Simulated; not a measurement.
# CH9BN2Si: results and run times by method

CH9BN2Si (SMILES B[SiH](N)NC) has 14 atoms, and is taken here as neutral and with spin multiplicity 1. A geometry optimisation at the B3LYP-D4/STO-3G level (38 basis functions) took 2.5 min, on 1 thread of an Arm Neoverse V1. Every run below took under five minutes.

Neighbour distances at the start include: Si–N 1.79 to 1.85 Å, B–Si 1.91 Å, C–N 1.45 Å, Si–H 1.44 Å. Geometry optimisations, run with an electronic-structure code.

| Method | Basis | Energy (hartree) | Dipole (D) | Wall time | Hardware | Notes |
| --- | --- | --- | --- | --- | --- | --- |
| PBE-D4 | def2-SVP (119 functions) | −466.78437 | 3.48 | 34 s | 4 threads, Arm Neoverse V2 |  |
| B3LYP-D4 | STO-3G (38 functions) | −461.77538 | 1.29 | 2.5 min | 1 thread, Arm Neoverse V1 | unrestricted |

No ratio is drawn from the two times, since the runs differ in hardware and settings.

The B3LYP-D4/STO-3G run was launched with `dft run input.yaml --threads 1 --pin off --max-ram 2048MiB --backend cpu --events-out ev --progress --plain --runs-dir out`.

Times are wall-clock times, each measured once on a host shared with other jobs, which makes it rough. The program was a development build of December 2026, and later builds may differ in speed. Unless noted, its times include a search for a lower state from other starts. Results belong to these settings; their convergence is not shown here.
